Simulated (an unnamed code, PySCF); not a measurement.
# C5H9NSe: results and run times by method

C5H9NSe (SMILES CC[Se]C(C)C#N) has 16 atoms, and is taken here as neutral and with spin multiplicity 1.

Neighbour distances: C–Se 1.97 to 2.02 Å, C–N 1.14 Å, C–C 1.43 to 1.52 Å, C–H 1.09 to 1.10 Å. Single points, computed with the unnamed code. Each run used 4 threads of an Arm Neoverse V2.

| Method | Basis | Energy (hartree) | Wall time | Notes |
| --- | --- | --- | --- | --- |
| r²SCAN-D4 | def2-SVP (161 functions) | −2651.59860 | 2.3 s | no search from other starts |
| HF | STO-3G (57 functions) | −2619.55893 | 0.26 s |  |

No cost ratio is given, since the runs differ in settings.

Another geometry was used too. Neighbour distances: C–Se 1.98 to 2.02 Å, C–N 1.14 Å, C–C 1.43 to 1.52 Å, C–H 1.09 to 1.10 Å. TDDFT calculation with polarisability, computed with PySCF 2.14.0 (with in-house routines). Settings: def2-SVPD (233 functions); density fitting; PBE0 (6 singlets and 2 triplets). Result: lowest singlet excitation 4.22 eV, HOMO–LUMO gap 5.73 eV.

The r²SCAN-D4/def2-SVP run was launched with `dft run input.yaml --threads 4 --pin off --max-ram 7830MiB --events-out events.jsonl --progress --plain --runs-dir runs`.

Each time is the wall time of a single run on a host shared with other jobs, which makes it rough. The unnamed code was a development build of December 2026, and later builds may differ in speed. Unless noted, its times include a search for a lower state from other starts. The results hold for the settings shown, and need not be converged.
